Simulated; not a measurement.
# Ru3Pt: results and run times by method

Ru3Pt has 4 atoms, and is taken here as neutral and with spin multiplicity 1. A run at the MP2/def2-TZVP level (160 basis functions) took 32 s, on 2 threads of an Arm Neoverse V2, building on an earlier run. Every run below took under a minute.

Neighbour distances: Ru–Pt 2.44 to 3.42 Å, Ru–Ru 2.20 to 2.56 Å. Single points, run with an electronic-structure code. Settings: def2-TZVP (160 functions); no search from other starts; core potential; started from an earlier run. Each run used 2 threads of an Arm Neoverse V2.

| Method | Energy (hartree) | Correlation energy (hartree) | HOMO–LUMO gap (eV) | Wall time | Notes |
| --- | --- | --- | --- | --- | --- |
| PBE-D4 | −404.15305 | – | – | 12 s |  |
| revPBE-D4 | −404.29998 | – | – | 13 s |  |
| r²SCAN-D4 | −404.13672 | – | – | 37 s |  |
| HF | −400.39495 | – | 7.06 | 13 s |  |
| BHLYP-D4 | −403.30926 | – | 3.89 | 22 s |  |
| r²SCAN0-D4 | −403.82282 | – | 1.89 | 32 s |  |
| r²SCANh-D4 | −404.00786 | – | 0.59 | 38 s |  |
| MP2 | −402.43084 | −2.03590 | – | 32 s | no frozen orbitals |

No ratio to PBE-D4 is drawn for the higher levels, because of a start from an earlier run.

The MP2 run was launched with `dft run in.yaml --threads 2 --pin off --events-out ev --progress --plain --max-ram 4352MiB`.

Each time is the wall time of a single run on a host shared with other jobs, which makes it rough. The times of the program are those of a development build of December 2026. The results hold for the settings shown, and need not be converged.
